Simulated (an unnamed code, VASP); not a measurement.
Timings for Li2CdSnSe4: r²SCAN

The system is a crystal of composition Li2CdSnSe4. A relaxation of cell and atoms at the r²SCAN+rVV10 level (8 atoms, 6×6×6 k mesh) finished in 4.5 h in VASP, with 1 MPI rank on an AMD EPYC (Zen 5).

Starting cell: 8 atoms, space group I-4, edges of 7.187 Å, angles of 131°, 131° and 71.7°, 25.83 Å³ per atom. Relaxation of cell and atoms, computed with VASP 6.6.1. Settings: plane waves to 830 eV with PAW (Cd, Li_sv, Se, Sn_d); a 6×6×6 k mesh; no spin polarisation. r²SCAN+rVV10 took 4.5 h with 1 MPI rank on an AMD EPYC (Zen 5). Result: relaxed volume 25.96 Å³/atom, gap 1.95 eV.

The time of r²SCAN+rVV10 includes a first relaxation with PBE, which took 41 min.

Starting cell: 8 atoms, space group P1, edges of 7.146, 7.156 and 7.189 Å, angles of 130.6°, 131.3° and 72°, 25.60 Å³ per atom. Relaxation of cell and atoms, run with the unnamed code. Settings: plane waves to 420 eV with PAW; a 4×4×4 k mesh; no spin polarisation; PBEsol. Result: relaxed volume 25.82 Å³/atom, gap 1.45 eV.

Each step of the r²SCAN+rVV10 run was launched with:
    mpirun -np 1 vasp_std > vasp.out

Times are wall-clock times, each measured once on a shared host, where other jobs can slow it. Gaps are read on the k mesh, which can miss the band edges. The results hold for the settings shown, and need not be converged.
